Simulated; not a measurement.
# C4H10B2 at 2 levels of theory: results, times and hardware

C4H10B2 (SMILES BC1(B)CCC1) has 16 atoms, and is taken here as neutral and with spin multiplicity 1. A run at the r²SCAN-D4/def2-SVP level (134 basis functions) took 1.1 s, on 2 threads of an Intel Xeon 6975P-C (Granite Rapids). Every run below took under ten seconds.

Neighbour distances: C–C 1.53 to 1.56 Å, B–C 1.56 to 1.57 Å, C–H 1.09 Å, B–H 1.17 Å. Single points, computed with an electronic-structure code. Hardware for each run: 2 threads of an Intel Xeon 6975P-C (Granite Rapids).

| Method | Basis | Energy (hartree) | HOMO–LUMO gap (eV) | Wall time | Notes |
| --- | --- | --- | --- | --- | --- |
| r²SCAN-D4 | def2-SVP (134 functions) | −207.76565 | 3.96 | 1.1 s | no search from other starts |
| HF | STO-3G (40 functions) | −204.15546 | – | 0.16 s |  |

No ratio is drawn from the two times, since the runs differ in settings.

The r²SCAN-D4/def2-SVP run was launched with `dft run input.yaml --threads 2 --pin off --max-ram 5220MiB --events-out events.jsonl --progress --plain --runs-dir runs`.

Each time is the wall time of a single run on a shared host, where other jobs can slow it. The times of the program are those of a development build of December 2026. Unless noted, its times include a search for a lower state from other starts. Results belong to these settings; their convergence is not shown here.
